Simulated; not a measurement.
# O: results and run times by method

The system is a crystal of composition O. A run at the r²SCAN level (1 atom, 16×16×16 k mesh) took 2.2 s, on 1 thread of an Arm Neoverse V2. Every run below took under ten seconds.

Cell: 1 atom, space group Fm-3m, edges of 2.243 Å, angles of 60°, 7.98 Å³ per atom. Single points with forces, stress and bands on a path, computed with an electronic-structure code. Settings: a 16×16×16 k mesh; no spin polarisation. Each one ran with 1 thread of an Arm Neoverse V2.

| Method | Basis | Gap (eV) | Pressure (GPa) | Wall time | Notes |
| --- | --- | --- | --- | --- | --- |
| LDA | all-electron LAPW | none | −16.5 | 4.4 s |  |
| PBEsol | all-electron LAPW | none | −9.7 | 4.3 s |  |
| r²SCAN | PAW (an earlier set), 500 eV | none | −5.4 | 2.2 s | also field gradients |

No ratio to LDA is drawn for r²SCAN, since the runs differ in settings.

The r²SCAN run was launched with `dft run input.yaml --threads 1 --pin off --max-ram 2048MiB --backend cpu --events-out ev --progress --plain --runs-dir out`.

Times are wall-clock times, each measured once on a shared host, where other jobs can slow it. The times of the program are those of a development build of December 2026. The results hold for the settings shown, and need not be converged.
